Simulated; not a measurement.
# BeHf at 2 levels of theory: results, times and hardware

The system is a crystal of composition BeHf. A relaxation of cell and atoms at the r²SCAN level (4 atoms, 14×14×12 k mesh) finished in 9.4 min, on 1 thread of an Arm Neoverse V2. Every run below took under ten minutes.

Starting cell: 4 atoms, space group Cmcm, edges of 5.292, 5.292 and 3.729 Å, angles of 90°, 90° and 143.6°, 15.48 Å³ per atom. Relaxations of cell and atoms, run with an electronic-structure code. Settings: a 14×14×12 k mesh; no spin polarisation. Each one ran with 1 thread of an Arm Neoverse V2.

| Method | Basis | Relaxed volume (Å³/atom) | Gap (eV) | Wall time |
| --- | --- | --- | --- | --- |
| PBE | PAW, 420 eV | 15.61 | none | 4.9 min |
| r²SCAN | PAW, 500 eV | 15.56 | none | 9.4 min |

No ratio is drawn from the two times, since the runs differ in settings.

The r²SCAN run was launched with `dft run input.yaml --threads 1 --pin off --max-ram 3072MiB --backend cpu --events-out ev --progress --plain --runs-dir out`.

Times are wall-clock times, each measured once on a host shared with other jobs, which makes it rough. The program was a development build of December 2026, and later builds may differ in speed. The results hold for the settings shown, and need not be converged.
